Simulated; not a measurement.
# C5H5ClN2: results and run times by method

C5H5ClN2 (SMILES Nc1cncc(Cl)c1) has 13 atoms, and is taken here as neutral and with spin multiplicity 1. A run at the CCSD(T)/def2-SVP level (141 basis functions) finished in 60 s, on 2 threads of an Arm Neoverse V1.

Neighbour distances include: C–Cl 1.74 Å, C–N 1.33 to 1.38 Å, C–C 1.39 to 1.42 Å, N–H 1.01 Å. Single points, run with an electronic-structure code. Each one ran with 2 threads of an Arm Neoverse V1.

| Method | Basis | Energy (hartree) | Correlation energy (hartree) | Wall time | Notes |
| --- | --- | --- | --- | --- | --- |
| MP2 | def2-TZVPP (329 functions) | −762.14231 | −1.38064 | 20 s | 12 frozen orbitals |
| CCSD(T) | def2-SVP (141 functions) | −761.46488 | −1.19917 | 60 s | 12 frozen orbitals |

No ratio is drawn from the two times, since the runs differ in settings.

Another geometry was used too. Neighbour distances include: C–Cl 1.73 Å, C–N 1.32 to 1.37 Å, C–C 1.38 to 1.40 Å, N–H 1.01 Å. Single point, computed with an electronic-structure code. Settings: def2-SVP (141 functions); no search from other starts. r²SCAN-D4 took 3.9 s on 2 threads of an Arm Neoverse V1. Result: energy −762.67856 hartree, HOMO–LUMO gap 4.05 eV.

The CCSD(T)/def2-SVP run was launched with `dft run input.yaml --threads 2 --pin off --max-ram 5220MiB --events-out events.jsonl --progress --plain --runs-dir runs`.

Each time is the wall time of a single run on a shared host, where other jobs can slow it. The program was a development build of December 2026, and later builds may differ in speed. Unless noted, its times include a search for a lower state from other starts. The results hold for the settings shown, and need not be converged.
